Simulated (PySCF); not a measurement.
# C8H12F3NO at 3 levels of theory: results, times and hardware

C8H12F3NO (SMILES CC(C)(C)NC=CC(=O)C(F)(F)F) has 25 atoms, and is taken here as neutral and with spin multiplicity 1. An NMR calculation at the B3LYP/pcSseg-1 level (281 basis functions) needed 73 s in PySCF, on 1 thread of an AMD EPYC 9R14 (Zen 4). Every run below took under five minutes.

Neighbour distances include: C–F 1.33 to 1.35 Å, C–O 1.23 Å, C–N 1.32 to 1.46 Å, C–C 1.38 to 1.55 Å. NMR calculations, computed with PySCF 2.14.0 (with in-house routines). Settings: pcSseg-1 (281 functions); density fitting. Hardware for each run: 1 thread of an AMD EPYC 9R14 (Zen 4).
- PBE: 81 s; mean C shielding 94.0 ppm, mean H shielding 28.67 ppm, HOMO–LUMO gap 3.20 eV
- B3LYP: 73 s; mean C shielding 92.2 ppm, mean H shielding 28.90 ppm, HOMO–LUMO gap 4.71 eV
- PBE0: 59 s; mean C shielding 98.2 ppm, mean H shielding 28.77 ppm, HOMO–LUMO gap 5.10 eV

At the same numerical settings on the same kind of machine, PBE0 took about 0.73 times as long as PBE. A ratio under one can come from fewer iterations or a quieter host.

Each time is the wall time of a single run on a shared host, where other jobs can slow it. The results hold for the settings shown, and need not be converged.
